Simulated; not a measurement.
# Timings for CH3GeNS: PBE, B3LYP5 and more

CH3GeNS has 7 atoms, and is taken here with a charge of −1 and with spin multiplicity 2. A run at the B3LYP5/x2c-TZVPPall level (194 basis functions) finished in 44 s, on 2 threads of an Arm Neoverse V1.

Neighbour distances include: Ge–N 1.88 Å, Ge–C 1.98 Å, C–S 1.61 Å, C–N 1.32 Å. Single points, run with an electronic-structure code. Settings: unrestricted. Each one ran with 2 threads of an Arm Neoverse V1.

| Method | Basis | Energy (hartree) | Wall time | Notes |
| --- | --- | --- | --- | --- |
| PBE | cc-pVDZ (88 functions) | −2587.27347 | 3.0 s | no search from other starts; density fitting; scalar-relativistic; also forces |
| r²SCAN | STO-3G (40 functions) | −2540.06502 | 4.8 s |  |

No cost ratio is given, since the runs differ in settings.

Another geometry was used too. Neighbour distances include: Ge–N 1.57 Å, Ge–C 1.39 Å, C–S 1.63 Å, C–N 1.37 Å. The geometry need not be a minimum. Single point with forces, run with an electronic-structure code. Settings: x2c-TZVPPall (194 functions); unrestricted. B3LYP5 took 44 s on 2 threads of an Arm Neoverse V1. Result: energy −2592.29983 hartree.

The B3LYP5/x2c-TZVPPall run was launched with `dft run in.yaml --threads 2 --pin off --events-out ev --progress --plain --max-ram 4352MiB`.

Each time is the wall time of a single run on a host shared with other jobs, which makes it rough. The program was a development build of December 2026, and later builds may differ in speed. Unless noted, its times include a search for a lower state from other starts. The results hold for the settings shown, and need not be converged.
